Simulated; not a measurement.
# TiSe2 at 3 levels of theory: results, times and hardware

TiSe2 has 3 atoms, and is taken here with a charge of +1 and with spin multiplicity 2. A run at the PBE0-D4/def2-TZVP level (141 basis functions) took 4.7 s, on 4 threads of an Intel Xeon Platinum 8581C (Emerald Rapids), building on an earlier run. Every run below took under a minute.

Neighbour distances: Se–Se 2.35 Å, Ti–Se 2.36 Å. Single points, computed with an electronic-structure code. Settings: def2-TZVP (141 functions); unrestricted; no search from other starts; started from an earlier run. Hardware for each run: 4 threads of an Intel Xeon Platinum 8581C (Emerald Rapids).

| Method | Energy (hartree) | Wall time |
| --- | --- | --- |
| PBE-D4 | −5651.42596 | 2.2 s |
| r²SCAN-D4 | −5652.30288 | 10 s |
| PBE0-D4 | −5651.58254 | 4.7 s |

No ratio to PBE-D4 is drawn for r²SCAN-D4 or PBE0-D4, because of a start from an earlier run. ⟨S²⟩ of the unrestricted determinant reaches 1.28, against 0.75 for a pure spin state.

The PBE0-D4 run was launched with `dft run in.yaml --threads 4 --pin off --events-out ev --progress --plain --max-ram 3916MiB`.

Each time is the wall time of a single run on a host shared with other jobs, which makes it rough. The times of the program are those of a development build of December 2026. The results hold for the settings shown, and need not be converged.
